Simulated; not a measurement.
# What HF and r²SCAN cost for C2H9Si2

C2H9Si2 (SMILES CC([SiH2])[SiH3]) has 13 atoms, and is taken here as neutral and with spin multiplicity 2. A run at the r²SCAN-D4/def2-SVP level (109 basis functions) took 7.2 s, on 2 threads of an Arm Neoverse N1. Every run below took under ten seconds.

Neighbour distances: Si–C 1.90 to 1.91 Å, C–C 1.53 Å, Si–H 1.46 to 1.47 Å, C–H 1.09 to 1.10 Å. Single points, computed with an electronic-structure code. Settings: unrestricted. Hardware for each run: 2 threads of an Arm Neoverse N1.
- r²SCAN-D4 (def2-SVP, 109 functions; no search from other starts): 7.2 s; energy −660.20814 hartree
- HF (STO-3G, 37 functions): 0.34 s; energy −651.21999 hartree

No cost ratio is given, since the runs differ in settings.

The r²SCAN-D4/def2-SVP run was launched with `dft run input.yaml --threads 2 --pin off --max-ram 4350MiB --events-out events.jsonl --progress --plain --runs-dir runs`.

Each time is the wall time of a single run on a host shared with other jobs, which makes it rough. The program was a development build of December 2026, and later builds may differ in speed. Unless noted, its times include a search for a lower state from other starts. Results belong to these settings; their convergence is not shown here.
